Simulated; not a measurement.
# What HF and r²SCAN cost for GeSiNH6Cl

GeSiNH6Cl has 10 atoms, and is taken here as neutral and with spin multiplicity 1. A run at the r²SCAN-D4/def2-SVP level (112 basis functions) finished in 1.1 s, on 2 threads of an Intel Xeon 6975P-C (Granite Rapids). Every run below took under ten seconds.

Neighbour distances include: Si–Cl 1.99 Å, Si–N 1.75 Å, Ge–H 1.64 Å, Si–H 1.46 Å. No bond of normal length joins SiNH4Cl and GeH2, which come within 2.29 Å. Single points, run with an electronic-structure code. Each run used 2 threads of an Intel Xeon 6975P-C (Granite Rapids).
- r²SCAN-D4 (def2-SVP, 112 functions; no search from other starts): 1.1 s; energy −2884.45350 hartree, HOMO–LUMO gap 3.71 eV
- HF (STO-3G, 47 functions): 0.18 s; energy −2849.15432 hartree

No ratio is drawn from the two times, since the runs differ in settings.

The r²SCAN-D4/def2-SVP run was launched with `dft run input.yaml --threads 2 --pin off --max-ram 4350MiB --events-out events.jsonl --progress --plain --runs-dir runs`.

Each time is the wall time of a single run on a shared host, where other jobs can slow it. The program was a development build of December 2026, and later builds may differ in speed. Unless noted, its times include a search for a lower state from other starts. The results hold for the settings shown, and need not be converged.
